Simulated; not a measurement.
# C10H6O2 at 2 levels of theory: results, times and hardware

C10H6O2 has 18 atoms, and is taken here with a charge of +1 and with spin multiplicity 2. A run at the CCSD(T)/def2-SVPD level (294 basis functions) needed 8.2 min, on one NVIDIA H100 GPU and 5 threads of an AMD EPYC 7R13 (Zen 3). Every run below took under ten minutes.

Neighbour distances: C–O 1.21 Å, C–C 1.33 to 1.48 Å, C–H 1.08 Å. Single point, computed with an electronic-structure code. Settings: def2-SVPD (294 functions); restricted open-shell; no search from other starts. CCSD(T) (12 frozen orbitals) took 8.2 min on one NVIDIA H100 GPU and 5 threads of an AMD EPYC 7R13 (Zen 3). Result: energy −532.97598 hartree, correlation energy −1.78230 hartree.

Another geometry was used too. Neighbour distances: C–O 1.19 to 1.44 Å, C–C 1.26 to 1.59 Å, C–H 1.01 to 1.20 Å. The geometry need not be a minimum. Single point with forces, run with an electronic-structure code. Settings: pcseg-2 (444 functions); unrestricted. PBE-QIDH (12 frozen orbitals) took 73 s on one NVIDIA H100 GPU and 5 threads of an AMD EPYC 7R13 (Zen 3). Result: energy −534.05728 hartree.

The CCSD(T)/def2-SVPD run was launched with `dft run in.yaml --threads 5 --pin off --events-out ev --progress --plain --max-ram 66560MiB --backend cuda --devices 0, --max-vram 37GiB`.

Each time is the wall time of a single run on a host shared with other jobs, which makes it rough. Other jobs may have used the GPU too. The program was a development build of December 2026, and later builds may differ in speed. Unless noted, its times include a search for a lower state from other starts. Results belong to these settings; their convergence is not shown here.
